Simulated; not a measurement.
# What PBE0 and CCSD(T) cost for BGeHClF

BGeHClF (SMILES F[B](Cl)[GeH]) has 5 atoms, and is taken here as neutral and with spin multiplicity 1. A run at the CCSD(T)/def2-TZVP level (153 basis functions) finished in 2.6 min, on 1 thread of an AMD EPYC (Zen 3). Every run below took under five minutes.

Neighbour distances: B–Ge 2.10 Å, B–Cl 1.78 Å, B–F 1.32 Å, Ge–H 1.59 Å. Single points, run with an electronic-structure code. Hardware for each run: 1 thread of an AMD EPYC (Zen 3).

| Method | Basis | Energy (hartree) | Correlation energy (hartree) | HOMO–LUMO gap (eV) | Dipole (D) | Wall time | Notes |
| --- | --- | --- | --- | --- | --- | --- | --- |
| PBE0 | def2-TZVPD (186 functions) | −2662.06947 | – | 3.75 | 0.99 | 23 s | also forces |
| CCSD(T) | def2-TZVP (153 functions) | −2660.50053 | −0.80934 | – | – | 2.6 min | 16 frozen orbitals |

No cost ratio is given, since the runs differ in settings.

The CCSD(T)/def2-TZVP run was launched with `dft run input.yaml --threads 1 --pin off --max-ram 2610MiB --events-out events.jsonl --progress --plain --runs-dir runs`.

Times are wall-clock times, each measured once on a host shared with other jobs, which makes it rough. The program was a development build of December 2026, and later builds may differ in speed. Unless noted, its times include a search for a lower state from other starts. The results hold for the settings shown, and need not be converged.
